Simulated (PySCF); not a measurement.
# The cost of calculations on C4H7O

C4H7O (SMILES [CH2]CC(C)=O) has 12 atoms, and is taken here as neutral and with spin multiplicity 2. A run at the B3LYP-D3(BJ)/def2-TZVP level (197 basis functions) finished in 11 s in PySCF, on 1 thread of an AMD EPYC 7B13 (Zen 3). Every run below took under a minute.

Neighbour distances: C–O 1.20 Å, C–C 1.48 to 1.53 Å, C–H 1.09 to 1.11 Å. Single points, computed with PySCF 2.14.0 (with in-house routines). Settings: def2-TZVP (197 functions); unrestricted; density fitting. Hardware for each run: 1 thread of an AMD EPYC 7B13 (Zen 3).

| Method | Energy (hartree) | Dipole (D) | Wall time |
| --- | --- | --- | --- |
| HF | −230.45329 | 3.09 | 5.2 s |
| B3LYP-D3(BJ) | −231.90626 | 2.76 | 11 s |
| PBE0-D3(BJ) | −231.61781 | 2.77 | 12 s |

On like hardware and at like settings, B3LYP-D3(BJ) took about 2.2 times as long as HF. No ratio to HF is drawn for PBE0-D3(BJ), because of possibly different loads on the hosts.

Times are wall-clock times, each measured once on a shared host, where other jobs can slow it. The results hold for the settings shown, and need not be converged.
